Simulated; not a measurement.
# AlSiH4OF: results and run times by method

AlSiH4OF has 8 atoms, and is taken here with a charge of −1 and with spin multiplicity 2. A run at the PBE0/def2-TZVPD level (202 basis functions) finished in 7.2 s, on 2 threads of an Arm Neoverse V1. Every run below took under a minute.

Neighbour distances include: Al–F 1.67 Å, Si–O 1.67 Å, Al–O 1.70 Å, Si–H 1.50 to 1.51 Å. Single point, computed with an electronic-structure code. Settings: def2-TZVPD (202 functions); unrestricted; no search from other starts. PBE0 took 7.2 s on 2 threads of an Arm Neoverse V1. Result: energy −709.22271 hartree.

Another geometry was used too. Neighbour distances include: Al–F 1.64 Å, Si–O 1.63 Å, Al–O 1.67 Å, Si–H 1.49 Å. Single point with forces, run with an electronic-structure code. Settings: def2-SVPD (126 functions); unrestricted. B97 took 28 s on 2 threads of an AMD EPYC 7R13 (Zen 3). Result: energy −709.10381 hartree.

The PBE0/def2-TZVPD run was launched with `dft run input.yaml --threads 2 --pin off --max-ram 4350MiB --events-out events.jsonl --progress --plain --runs-dir runs`.

Times are wall-clock times, each measured once on a host shared with other jobs, which makes it rough. The program was a development build of December 2026, and later builds may differ in speed. Unless noted, its times include a search for a lower state from other starts. The results hold for the settings shown, and need not be converged.
